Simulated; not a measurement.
# How long does PBE0 take for Au2Br?

Au2Br has 3 atoms, and is taken here as neutral and with spin multiplicity 2. A run at the PBE0-D4/def2-TZVP level (128 basis functions) needed 4.6 s, on 4 threads of an Intel Xeon Platinum 8259CL (Cascade Lake). Every run below took under ten seconds.

Neighbour distances: Au–Au 2.82 Å, Au–Br 2.42 Å. Single points, run with an electronic-structure code. Settings: def2-TZVP (128 functions); unrestricted; core potential. Each one ran with 4 threads of an Intel Xeon Platinum 8259CL (Cascade Lake).

| Method | Energy (hartree) | Wall time | Notes |
| --- | --- | --- | --- |
| PBE-D4 | −2845.34664 | 1.9 s | no search from other starts; started from an earlier run |
| r²SCAN-D4 | −2845.74329 | 4.0 s | no search from other starts; started from an earlier run |
| PBE0-D4 | −2845.33720 | 4.6 s |  |

No ratio to PBE-D4 is drawn for r²SCAN-D4 or PBE0-D4, because of different settings or a start from an earlier run.

The PBE0-D4 run was launched with `dft run in.yaml --threads 4 --pin off --events-out ev --progress --plain --max-ram 3916MiB`.

Times are wall-clock times, each measured once on a shared host, where other jobs can slow it. The program was a development build of December 2026, and later builds may differ in speed. Unless noted, its times include a search for a lower state from other starts. The results hold for the settings shown, and need not be converged.
